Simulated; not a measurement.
# CH2Si2: results and run times by method

CH2Si2 has 5 atoms, and is taken here with a charge of −1 and with spin multiplicity 2. A run at the r²SCAN-D4/def2-SVPD level (84 basis functions) took 3.9 s, on 1 thread of an Arm Neoverse V2. Every run below took under ten seconds.

Neighbour distances: Si–Si 2.19 Å, Si–C 1.72 Å, C–H 1.09 Å. No bond of normal length joins CHSi2 and H, which come within 2.09 Å. Single points, run with an electronic-structure code. Settings: unrestricted. Hardware for each run: 1 thread of an Arm Neoverse V2.
- r²SCAN-D4 (def2-SVPD, 84 functions; no search from other starts): 3.9 s; energy −617.86009 hartree
- HF (STO-3G, 25 functions): 0.30 s; energy −609.32003 hartree

No cost ratio is given, since the runs differ in settings. ⟨S²⟩ of the unrestricted determinant reaches 2.24, against 0.75 for a pure spin state.

The r²SCAN-D4/def2-SVPD run was launched with `dft run input.yaml --threads 1 --pin off --max-ram 2610MiB --events-out events.jsonl --progress --plain --runs-dir runs`.

Times are wall-clock times, each measured once on a host shared with other jobs, which makes it rough. The times of the program are those of a development build of December 2026. Unless noted, its times include a search for a lower state from other starts. Results belong to these settings; their convergence is not shown here.
